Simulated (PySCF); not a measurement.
The cost of calculations on C11H12N2O2

C11H12N2O2 (SMILES COc1ccc(-c2nc(CO)c[nH]2)cc1) has 27 atoms, and is taken here as neutral and with spin multiplicity 1. An NMR calculation at the B3LYP/pcSseg-1 level (315 basis functions) needed 6.5 min in PySCF, on 1 thread of an Intel Xeon Platinum 8259CL (Cascade Lake). Every run below took under ten minutes.

Neighbour distances include: C–O 1.36 to 1.41 Å, C–N 1.32 to 1.37 Å, C–C 1.37 to 1.49 Å, O–H 0.97 Å. NMR calculations, run with PySCF 2.14.0 (with in-house routines). Settings: pcSseg-1 (315 functions); density fitting. Each one ran with 1 thread of an Intel Xeon Platinum 8259CL (Cascade Lake).

Method  Mean C shielding (ppm)  Mean H shielding (ppm)  HOMO–LUMO gap (eV)  Wall time  Notes
PBE     64.5                    25.70                   3.27                9.1 min
B3LYP   61.2                    25.89                   4.65                6.5 min
PBE0    67.1                    25.72                   5.01                8.8 min    also fields on a grid

No ratio to PBE is drawn for B3LYP or PBE0, because of different settings or possibly different loads on the hosts. A busy host probably lengthened the runs of PBE, B3LYP and PBE0.

Each time is the wall time of a single run on a shared host, where other jobs can slow it. Results belong to these settings; their convergence is not shown here.
